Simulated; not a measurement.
# Timings for C3H7GaN2: r²SCAN, CCSD(T) and more

C3H7GaN2 (SMILES [CH3][Ga]([NH2])[CH2]C#N) has 13 atoms, and is taken here as neutral and with spin multiplicity 1. A run at the CCSD(T)/def2-SVP level (137 basis functions) took 39 s, on 2 threads of an AMD EPYC 7R43 (Zen 3). Every run below took under a minute.

Neighbour distances include: Ga–N 1.80 Å, Ga–C 1.95 to 2.01 Å, C–N 1.17 Å, C–C 1.44 Å. Single points, computed with an electronic-structure code. Hardware for each run: 2 threads of an AMD EPYC 7R43 (Zen 3).

| Method | Basis | Energy (hartree) | Correlation energy (hartree) | Wall time | Notes |
| --- | --- | --- | --- | --- | --- |
| MP2 | def2-TZVPP (301 functions) | −2151.07724 | −1.13566 | 11 s | 14 frozen orbitals |
| CCSD(T) | def2-SVP (137 functions) | −2150.44963 | −1.01996 | 39 s | 14 frozen orbitals |

No cost ratio is given, since the runs differ in settings.

Another geometry was used too. Neighbour distances include: Ga–N 1.83 Å, Ga–C 2.02 to 2.08 Å, C–N 1.15 Å, C–C 1.42 Å. Single point, run with an electronic-structure code. Settings: def2-SVP (137 functions); no search from other starts. r²SCAN-D4 took 2.3 s on 2 threads of an AMD EPYC 7R43 (Zen 3). Result: energy −2152.34273 hartree, HOMO–LUMO gap 5.38 eV.

The CCSD(T)/def2-SVP run was launched with `dft run input.yaml --threads 2 --pin off --max-ram 5220MiB --events-out events.jsonl --progress --plain --runs-dir runs`.

Each time is the wall time of a single run on a shared host, where other jobs can slow it. The times of the program are those of a development build of December 2026. Unless noted, its times include a search for a lower state from other starts. Results belong to these settings; their convergence is not shown here.
